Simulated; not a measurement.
# The cost of calculations on BNH2BrCl

BNH2BrCl (SMILES NB(Cl)Br) has 6 atoms, and is taken here as neutral and with spin multiplicity 3, which need not be its ground state. A run at the CCSD(T)/def2-TZVP level (159 basis functions) took 4.0 min, on 2 threads of an Arm Neoverse V2. Every run below took under five minutes.

Neighbour distances: B–Br 2.10 Å, B–Cl 1.78 Å, B–N 1.49 Å, N–H 1.02 Å. Single points, run with an electronic-structure code. Settings: unrestricted. Each one ran with 2 threads of an Arm Neoverse V2.
- PBE0 (def2-TZVPD, 195 functions; also forces): 10 s; energy −3114.63793 hartree, dipole 3.80 D
- CCSD(T) (def2-TZVP, 159 functions; 16 frozen orbitals): 4.0 min; energy −3113.05070 hartree, correlation energy −0.80682 hartree

No ratio is drawn from the two times, since the runs differ in settings.

The CCSD(T)/def2-TZVP run was launched with `dft run input.yaml --threads 2 --pin off --max-ram 4350MiB --events-out events.jsonl --progress --plain --runs-dir runs`.

Each time is the wall time of a single run on a shared host, where other jobs can slow it. The times of the program are those of a development build of December 2026. Unless noted, its times include a search for a lower state from other starts. Results belong to these settings; their convergence is not shown here.
